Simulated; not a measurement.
# Timings for Pd2Au4: PBE, RPA@PBE and more

Pd2Au4 has 6 atoms, and is taken here as neutral and with spin multiplicity 1. A run at the RPA@PBE/def2-TZVP level (240 basis functions) needed 12 s, on 4 threads of an Intel Xeon 6975P-C (Granite Rapids), building on an earlier run.

Neighbour distances: Au–Au 2.70 to 2.84 Å, Pd–Au 2.70 to 2.86 Å, Pd–Pd 2.74 Å. Single points, run with an electronic-structure code. Settings: def2-TZVP (240 functions); no search from other starts; core potential; started from an earlier run. Each one ran with 4 threads of an Intel Xeon 6975P-C (Granite Rapids).

| Method | Energy (hartree) | Correlation energy (hartree) | HOMO–LUMO gap (eV) | Dipole (D) | Wall time | Notes |
| --- | --- | --- | --- | --- | --- | --- |
| PBE-D4 | −799.16878 | – | 0.37 | 0.80 | 3.4 s | also forces |
| revPBE-D4 | −799.43159 | – | 0.38 | – | 2.7 s |  |
| r²SCAN-D4 | −799.25889 | – | 0.49 | – | 5.5 s |  |
| BHLYP-D4 | −798.12935 | – | 3.46 | – | 7.0 s |  |
| PBE0-D4 | −798.88184 | – | 2.01 | – | 6.0 s |  |
| ωB97X-V | −798.66100 | – | 5.53 | – | 14 s |  |
| MP2 | −796.10214 | −2.79287 | – | – | 7.5 s | no frozen orbitals |
| RPA@PBE | −796.68317 | −3.55438 | – | – | 12 s | no frozen orbitals |

No ratio to PBE-D4 is drawn for the higher levels, since the runs differ in settings.

The RPA@PBE run was launched with `dft run in.yaml --threads 4 --pin off --events-out ev --progress --plain --max-ram 4787MiB`.

Each time is the wall time of a single run on a shared host, where other jobs can slow it. The program was a development build of December 2026, and later builds may differ in speed. Results belong to these settings; their convergence is not shown here.
